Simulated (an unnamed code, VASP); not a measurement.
# What r²SCAN cost for BSi

The system is a crystal of composition BSi. A relaxation of cell and atoms at the r²SCAN level (2 atoms, 16×16×16 k mesh) finished in 22 s in the unnamed code, on 1 thread of an Arm Neoverse V1.

Starting cell: 2 atoms, space group F-43m, edges of 3.317 Å, angles of 60°, 12.90 Å³ per atom. Relaxation of cell and atoms, computed with the unnamed code. Further output: fields on a grid. Settings: plane waves to 500 eV with PAW; a 16×16×16 k mesh; no spin polarisation. r²SCAN took 22 s on 1 thread of an Arm Neoverse V1. Result: relaxed volume 12.91 Å³/atom, no gap.

Another cell: 2 atoms, space group F-43m, edges of 3.326 Å, angles of 60°, 13.01 Å³ per atom. Single point, run with VASP 6.6.1. Settings: plane waves to 500 eV with PAW (B, Si); a 16×16×16 k mesh; no spin polarisation; PBE. Result: no gap, pressure 0.0 GPa.

A busy host probably lengthened the run of PBE.

The r²SCAN run was launched with `dft run input.yaml --threads 1 --pin off --max-ram 2560MiB --backend cpu --events-out ev --progress --plain --runs-dir out`.

Each time is the wall time of a single run on a shared host, where other jobs can slow it. The unnamed code was a development build of December 2026, and later builds may differ in speed. The results hold for the settings shown, and need not be converged.
